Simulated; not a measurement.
# Si2PNH8: results and run times by method

Si2PNH8 (SMILES [SiH3]NP[SiH3]) has 12 atoms, and is taken here as neutral and with spin multiplicity 1. A run at the r²SCAN-D4/def2-SVP level (108 basis functions) finished in 3.9 s, on 1 thread of an Arm Neoverse V2. Every run below took under ten seconds.

Neighbour distances include: Si–P 2.24 Å, P–N 1.73 Å, Si–N 1.74 Å, P–H 1.40 Å. Single points, run with an electronic-structure code. Each run used 1 thread of an Arm Neoverse V2.
- r²SCAN-D4 (def2-SVP, 108 functions; no search from other starts): 3.9 s; energy −979.44968 hartree
- HF (STO-3G, 40 functions): 0.26 s; energy −966.53219 hartree

No ratio is drawn from the two times, since the runs differ in settings.

The r²SCAN-D4/def2-SVP run was launched with `dft run input.yaml --threads 1 --pin off --max-ram 2610MiB --events-out events.jsonl --progress --plain --runs-dir runs`.

Times are wall-clock times, each measured once on a shared host, where other jobs can slow it. The program was a development build of December 2026, and later builds may differ in speed. Unless noted, its times include a search for a lower state from other starts. The results hold for the settings shown, and need not be converged.
